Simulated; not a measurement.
# Pt2Te3: results and run times by method

Pt2Te3 has 5 atoms, and is taken here as neutral and with spin multiplicity 1. A run at the MP2/def2-TZVP level (230 basis functions) finished in 78 s, on 4 threads of an Intel Xeon at 2.5 GHz, building on an earlier run. Every run below took under five minutes.

Neighbour distances: Pt–Pt 2.65 Å, Pt–Te 2.51 to 2.67 Å, Te–Te 2.68 Å. Single points, computed with an electronic-structure code. Settings: def2-TZVP (230 functions); no search from other starts; core potential; started from an earlier run. Hardware for each run: 4 threads of an Intel Xeon at 2.5 GHz.

| Method | Energy (hartree) | Correlation energy (hartree) | HOMO–LUMO gap (eV) | Dipole (D) | Wall time | Notes |
| --- | --- | --- | --- | --- | --- | --- |
| PBE-D4 | −1043.02865 | – | – | 1.04 | 12 s | also forces |
| B97M-V | −1042.83632 | – | – | – | 31 s |  |
| r²SCAN-D4 | −1043.34454 | – | – | – | 20 s |  |
| HSE06-D4 | −1042.92366 | – | – | – | 21 s |  |
| PBE0-D4 | −1042.92516 | – | 0.53 | – | 26 s |  |
| r²SCAN0-D4 | −1043.09453 | – | 0.53 | – | 28 s |  |
| MP2 | −1040.28432 | −2.40462 | – | – | 78 s | 12 frozen orbitals |

No ratio to PBE-D4 is drawn for the higher levels, since the runs differ in settings.

The MP2 run was launched with `dft run in.yaml --threads 4 --pin off --events-out ev --progress --plain --max-ram 4787MiB`.

Times are wall-clock times, each measured once on a host shared with other jobs, which makes it rough. The program was a development build of December 2026, and later builds may differ in speed. The results hold for the settings shown, and need not be converged.
